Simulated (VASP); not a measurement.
# What LDA and r²SCAN cost for Np

The system is a crystal of composition Np. A run at the r²SCAN level (4 atoms, 1×1×1 k mesh) finished in 54 s in VASP, with 1 MPI rank on an Intel Xeon Platinum 8375C (Ice Lake). Every run below took under a minute.

Cell: 1 atom, space group Fm-3m, edges of 3.008 Å, angles of 60°, 19.25 Å³ per atom. Single points, run with VASP 6.6.1. Settings: plane waves to 510 eV with PAW (Np); a 13×13×13 k mesh; no spin polarisation. Each one ran with 1 MPI rank on an AMD EPYC 9R14 (Zen 4).

| Method | Gap (eV) | Pressure (GPa) | Wall time |
| --- | --- | --- | --- |
| LDA | none | −10.1 | 15 s |
| PBEsol | none | −6.7 | 16 s |

Another cell: 4 atoms, space group Fm-3m, edges of 4.309 Å, angles of 90°, 20.00 Å³ per atom. Single point, computed with VASP 6.6.1. Settings: plane waves to 800 eV with PAW (Np); a 1×1×1 k mesh; no spin polarisation. r²SCAN took 54 s with 1 MPI rank on an Intel Xeon Platinum 8375C (Ice Lake). Result: pressure −40.7 GPa.

The time of r²SCAN includes a first step with PBE, which took 14 s.

Each step of the r²SCAN run was launched with `mpirun -np 1 vasp_gam > vasp.out`.

Each time is the wall time of a single run on a shared host, where other jobs can slow it. The 1×1×1 mesh is coarse, and a denser one would cost more. Results belong to these settings; their convergence is not shown here.
